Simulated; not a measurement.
# The cost of calculations on SiH3S2O

SiH3S2O has 7 atoms, and is taken here with a charge of +1 and with spin multiplicity 1. A run at the CCSD(T)/def2-TZVPP level (199 basis functions) took 55 s, on 2 threads of an Arm Neoverse V2.

Neighbour distances: Si–S 2.56 to 2.58 Å, S–O 1.71 Å, Si–O 1.64 Å, S–H 1.35 Å. Single points, computed with an electronic-structure code. Settings: def2-TZVPP (199 functions). Each one ran with 2 threads of an Arm Neoverse V2.

| Method | Energy (hartree) | Correlation energy (hartree) | HOMO–LUMO gap (eV) | Wall time | Notes |
| --- | --- | --- | --- | --- | --- |
| PBE-D4 | −1162.13496 | – | – | 2.0 s |  |
| r²SCAN-D4 | −1162.57000 | – | – | 4.7 s |  |
| B3LYP-D4 | −1162.75788 | – | – | 2.9 s |  |
| PBE0-D4 | −1162.21391 | – | 4.67 | 3.1 s |  |
| ωB97M-V | −1162.61094 | – | – | 9.5 s |  |
| CCSD(T) | −1161.17061 | −0.76639 | – | 55 s | 16 frozen orbitals |

On like hardware and at like settings, r²SCAN-D4 took about 2.3 times as long as PBE-D4, ωB97M-V about 4.8 times and CCSD(T) about 28 times.

The CCSD(T) run was launched with `dft run in.yaml --threads 2 --pin off --events-out ev --progress --plain --max-ram 4352MiB`.

Times are wall-clock times, each measured once on a shared host, where other jobs can slow it. The times of the program are those of a development build of December 2026. Unless noted, its times include a search for a lower state from other starts. The results hold for the settings shown, and need not be converged.
